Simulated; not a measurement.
The cost of calculations on CH3BSi

CH3BSi (SMILES B1[CH][SiH+]1) has 6 atoms, and is taken here with a charge of +1 and with spin multiplicity 2. A run at the r²SCAN-D4/def2-SVP level (61 basis functions) finished in 2.6 s, on 1 thread of an Arm Neoverse V1. Every run below took under ten seconds.

Neighbour distances include: Si–C 1.84 Å, B–Si 2.01 Å, B–C 1.43 Å, Si–H 1.45 Å. Single points, run with an electronic-structure code. Settings: unrestricted. Each one ran with 1 thread of an Arm Neoverse V1.

Method     Basis                    Energy (hartree)  Wall time  Notes
r²SCAN-D4  def2-SVP (61 functions)  −353.61830        2.6 s      no search from other starts
HF         STO-3G (22 functions)    −348.76421        0.22 s

No ratio is drawn from the two times, since the runs differ in settings.

The r²SCAN-D4/def2-SVP run was launched with:
    dft run input.yaml --threads 1 --pin off --max-ram 2610MiB --events-out events.jsonl --progress --plain --runs-dir runs

Times are wall-clock times, each measured once on a host shared with other jobs, which makes it rough. The times of the program are those of a development build of December 2026. Unless noted, its times include a search for a lower state from other starts. Results belong to these settings; their convergence is not shown here.
